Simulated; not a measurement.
InSi40C3H33O8 at 4 levels of theory: results, times and hardware

The system is a slab of composition InSi40C3H33O8. A run at the HSE06-D3(BJ) level (85 atoms, 1×1×1 k mesh) finished in 8.5 s, on one NVIDIA H100 GPU and 4 threads of an AMD EPYC 7R13 (Zen 3).

Cell: 85 atoms, edges of 10.862, 10.862 and 24.070 Å, angles of 90°. Single points, computed with an electronic-structure code. Settings: a 1×1×1 k mesh; no spin polarisation. Hardware for each run: one NVIDIA H100 GPU and 4 threads of an AMD EPYC 7R13 (Zen 3).

Method        Basis        Gap (eV)  Largest force (eV/Å)  Wall time  Notes
PBE-D3(BJ)    PAW, 420 eV  1.31      0.284                 3.4 s      also forces
PBEsol        PAW, 420 eV  1.20      0.305                 4.3 s      also forces
r²SCAN+rVV10  PAW, 500 eV  1.53      0.472                 18 s       also forces
HSE06-D3(BJ)  PAW, 420 eV  2.05      –                     8.5 s

No ratio to PBE-D3(BJ) is drawn for r²SCAN+rVV10 or HSE06-D3(BJ), since the runs differ in settings. The gap is 0.74 eV wider with HSE06-D3(BJ) than with PBE-D3(BJ).

Times are wall-clock times, each measured once on a host shared with other jobs, which makes it rough. Other jobs may have used the GPU too. The times of the program are those of a development build of December 2026. Gaps lie between the cell's highest filled and lowest empty level on the k mesh. The results hold for the settings shown, and need not be converged.
